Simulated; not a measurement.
# The cost of calculations on C3H8FO

C3H8FO (SMILES C[OH+]CCF) has 13 atoms, and is taken here with a charge of +1 and with spin multiplicity 1. A run at the r²SCAN-D4/def2-SVP level (110 basis functions) finished in 1.9 s, on 2 threads of an Arm Neoverse V1. Every run below took under ten seconds.

Neighbour distances include: C–F 1.38 Å, C–O 1.45 to 1.46 Å, C–C 1.52 Å, O–H 0.99 Å. Single points, run with an electronic-structure code. Hardware for each run: 2 threads of an Arm Neoverse V1.
- r²SCAN-D4 (def2-SVP, 110 functions; no search from other starts): 1.9 s; energy −293.50516 hartree
- HF (STO-3G, 33 functions): 0.14 s; energy −288.55387 hartree

No ratio is drawn from the two times, since the runs differ in settings.

The r²SCAN-D4/def2-SVP run was launched with `dft run input.yaml --threads 2 --pin off --max-ram 4350MiB --events-out events.jsonl --progress --plain --runs-dir runs`.

Each time is the wall time of a single run on a shared host, where other jobs can slow it. The times of the program are those of a development build of December 2026. Unless noted, its times include a search for a lower state from other starts. The results hold for the settings shown, and need not be converged.
